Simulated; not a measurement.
# The cost of calculations on C7H5

C7H5 has 12 atoms, and is taken here with a charge of +1 and with spin multiplicity 1. A run at the CCSD(T)/def2-TZVP level (247 basis functions) needed 8.1 min, on 4 threads of an Arm Neoverse V2, building on an earlier run. Every run below took under ten minutes.

Neighbour distances: C–C 1.29 to 1.45 Å, C–H 1.09 to 1.10 Å. Single points, computed with an electronic-structure code. Settings: def2-TZVP (247 functions); no search from other starts; started from an earlier run. Hardware for each run: 4 threads of an Arm Neoverse V2.

| Method | Energy (hartree) | Correlation energy (hartree) | HOMO–LUMO gap (eV) | Wall time | Notes |
| --- | --- | --- | --- | --- | --- |
| BLYP-D4 | −269.28813 | – | 1.92 | 2.0 s |  |
| PBE-D4 | −269.02581 | – | 1.92 | 2.1 s | also forces |
| r²SCAN-D4 | −269.20152 | – | 2.28 | 3.2 s |  |
| B3LYP-D4 | −269.37840 | – | 3.55 | 2.5 s |  |
| BHLYP-D4 | −269.19231 | – | 5.98 | 2.6 s |  |
| PBE0-D4 | −269.03304 | – | 3.97 | 2.4 s |  |
| RPA@PBE | −269.20747 | −1.67449 | – | 5.5 s | 7 frozen orbitals |
| CCSD(T) | −268.73990 | −1.13134 | – | 8.1 min | 7 frozen orbitals |

No ratio to PBE-D4 is drawn for the higher levels, since the runs differ in settings.

The CCSD(T) run was launched with `dft run in.yaml --threads 4 --pin off --events-out ev --progress --plain --max-ram 4787MiB`.

Each time is the wall time of a single run on a host shared with other jobs, which makes it rough. The times of the program are those of a development build of December 2026. The results hold for the settings shown, and need not be converged.
